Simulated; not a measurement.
# How long does B2PLYP take for C6H8N2O3W?

C6H8N2O3W has 20 atoms, and is taken here with a charge of +1 and with spin multiplicity 2. A run at the B2PLYP/def2-TZVP level (429 basis functions) needed 6.5 s, on one NVIDIA H100 GPU and 2 threads of an AMD EPYC 7R13 (Zen 3), building on an earlier run.

Neighbour distances include: W–O 1.98 Å, W–N 1.84 to 1.85 Å, W–C 2.36 to 2.46 Å, N–O 1.19 Å. Single points, run with an electronic-structure code. Settings: def2-TZVP (429 functions); unrestricted; no search from other starts; density fitting; core potential. Hardware for each run: one NVIDIA H100 GPU and 2 threads of an AMD EPYC 7R13 (Zen 3).

| Method | Energy (hartree) | Wall time | Notes |
| --- | --- | --- | --- |
| PBE-D4 | −635.13790 | 5.5 s | started from an earlier run |
| revPBE-D4 | −635.69463 | 4.5 s | started from an earlier run |
| r²SCAN-D4 | −635.44683 | 5.5 s | started from an earlier run |
| PBE0-D4 | −635.04207 | 5.5 s |  |
| ωB97M-V | −635.36997 | 6.5 s | started from an earlier run |
| B2PLYP | −635.10682 | 6.5 s | 11 frozen orbitals; started from an earlier run |

No ratio to PBE-D4 is drawn for the higher levels, because of different settings or a start from an earlier run. ⟨S²⟩ of the unrestricted determinant reaches 1.05, against 0.75 for a pure spin state.

The B2PLYP run was launched with `dft run in.yaml --threads 2 --pin off --events-out ev --progress --plain --max-ram 31744MiB --backend cuda --devices 0, --max-vram 18GiB`.

Each time is the wall time of a single run on a host shared with other jobs, which makes it rough. Other jobs may have used the GPU too. The times of the program are those of a development build of December 2026. Results belong to these settings; their convergence is not shown here.
